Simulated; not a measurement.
# What HF and r²SCAN cost for AlSiH3ClF

AlSiH3ClF (SMILES F[SiH+][AlH2-][Cl]) has 7 atoms, and is taken here as neutral and with spin multiplicity 1. A run at the r²SCAN-D4/def2-SVP level (83 basis functions) needed 1.4 s, on 2 threads of an Arm Neoverse V2. Every run below took under ten seconds.

Neighbour distances include: Al–Cl 2.05 Å, Al–Si 2.53 Å, Si–F 1.61 Å, Si–H 1.48 Å. Single points, computed with an electronic-structure code. Each one ran with 2 threads of an Arm Neoverse V2.
- r²SCAN-D4 (def2-SVP, 83 functions; no search from other starts): 1.4 s; energy −1093.29274 hartree, HOMO–LUMO gap 2.15 eV
- HF (STO-3G, 35 functions): 0.14 s; energy −1079.02869 hartree

No ratio is drawn from the two times, since the runs differ in settings.

The r²SCAN-D4/def2-SVP run was launched with `dft run input.yaml --threads 2 --pin off --max-ram 4350MiB --events-out events.jsonl --progress --plain --runs-dir runs`.

Times are wall-clock times, each measured once on a host shared with other jobs, which makes it rough. The times of the program are those of a development build of December 2026. Unless noted, its times include a search for a lower state from other starts. Results belong to these settings; their convergence is not shown here.
